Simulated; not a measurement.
# What HF and r²SCAN cost for GeP3H5

GeP3H5 (SMILES [H][P]1([H])=[GeH][PH]#[PH]1) has 9 atoms, and is taken here as neutral and with spin multiplicity 1. A run at the r²SCAN-D4/def2-SVP level (111 basis functions) took 3.3 s, on 2 threads of an AMD EPYC 7R43 (Zen 3). Every run below took under ten seconds.

Neighbour distances: Ge–P 2.39 to 2.62 Å, P–P 2.18 Å, Ge–H 1.61 Å, P–H 1.39 to 1.40 Å. Single points, computed with an electronic-structure code. Hardware for each run: 2 threads of an AMD EPYC 7R43 (Zen 3).
- r²SCAN-D4 (def2-SVP, 111 functions; no search from other starts): 3.3 s; energy −3103.38051 hartree, HOMO–LUMO gap 2.35 eV
- HF (STO-3G, 50 functions): 0.77 s; energy −3065.36260 hartree

No cost ratio is given, since the runs differ in settings.

The r²SCAN-D4/def2-SVP run was launched with `dft run input.yaml --threads 2 --pin off --max-ram 4350MiB --events-out events.jsonl --progress --plain --runs-dir runs`.

Each time is the wall time of a single run on a shared host, where other jobs can slow it. The times of the program are those of a development build of December 2026. Unless noted, its times include a search for a lower state from other starts. Results belong to these settings; their convergence is not shown here.
